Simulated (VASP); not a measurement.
# Ti3O: results and run times by method

The system is a slab of composition Ti3O. A run at the r²SCAN level (4 atoms, 12×12×1 k mesh) needed 44 min in VASP, with 1 MPI rank on an AMD EPYC 7R13 (Zen 3).

Cell: 4 atoms, edges of 2.936, 2.936 and 23.636 Å, angles of 90°, 90° and 120°. Single point with forces, stress and fields on a grid, run with VASP 6.6.1. Settings: plane waves to 520 eV with PAW (O, Ti_sv); a 12×12×1 k mesh; no spin polarisation. r²SCAN took 44 min with 1 MPI rank on an AMD EPYC 7R13 (Zen 3). Result: no gap, largest force 0.141 eV/Å.

The time of r²SCAN includes a first step with PBE, which took 5.0 min.

Another structure of this composition: 4 atoms, edges of 2.819, 2.819 and 21.326 Å, angles of 90°, 90° and 109.5°. Single point with forces, stress and populations, run with VASP 6.6.1. Settings: plane waves to 520 eV with PAW (O, Ti_sv); a 10×10×1 k mesh; spin-polarised. PBE took 23 min with 1 MPI rank on an Intel Xeon. Result: no gap, largest force 0.302 eV/Å, net moment 2.01 μB.

Each step of the r²SCAN run was launched with `mpirun -np 1 vasp_std > vasp.out`.

Each time is the wall time of a single run on a host shared with other jobs, which makes it rough. The results hold for the settings shown, and need not be converged.
